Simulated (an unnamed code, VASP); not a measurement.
# The cost of calculations on Ca3SiO

The system is a crystal of composition Ca3SiO. A relaxation of cell and atoms at the r²SCAN+rVV10 level (10 atoms, 6×6×6 k mesh) needed 59 s in the unnamed code, on 4 threads of an Arm Neoverse V2.

Starting cell: 10 atoms, space group P6_3/mmc, edges of 6.562, 6.562 and 5.517 Å, angles of 90°, 90° and 120°, 20.57 Å³ per atom. Relaxation of cell and atoms, run with the unnamed code. Settings: plane waves to 500 eV with PAW; a 6×6×6 k mesh; no spin polarisation. r²SCAN+rVV10 took 59 s on 4 threads of an Arm Neoverse V2. Result: relaxed volume 20.88 Å³/atom, gap 1.04 eV.

The cell is the same as at the start above. Single point with forces and stress, run with VASP 6.6.1. Settings: plane waves to 600 eV with PAW (Ca_sv, O, Si); a 6×6×4 k mesh; no spin polarisation; PBEsol with 1 MPI rank on an AMD EPYC (Zen 5). Result: gap 0.67 eV, pressure 0.3 GPa, largest force 0.054 eV/Å.

The r²SCAN+rVV10 run was launched with `dft run input.yaml --threads 4 --pin off --max-ram 4608MiB --backend cpu --events-out ev --progress --plain --runs-dir out`.

Each time is the wall time of a single run on a host shared with other jobs, which makes it rough. The unnamed code was a development build of December 2026, and later builds may differ in speed. Gaps are read on the k mesh, which can miss the band edges. The results hold for the settings shown, and need not be converged.
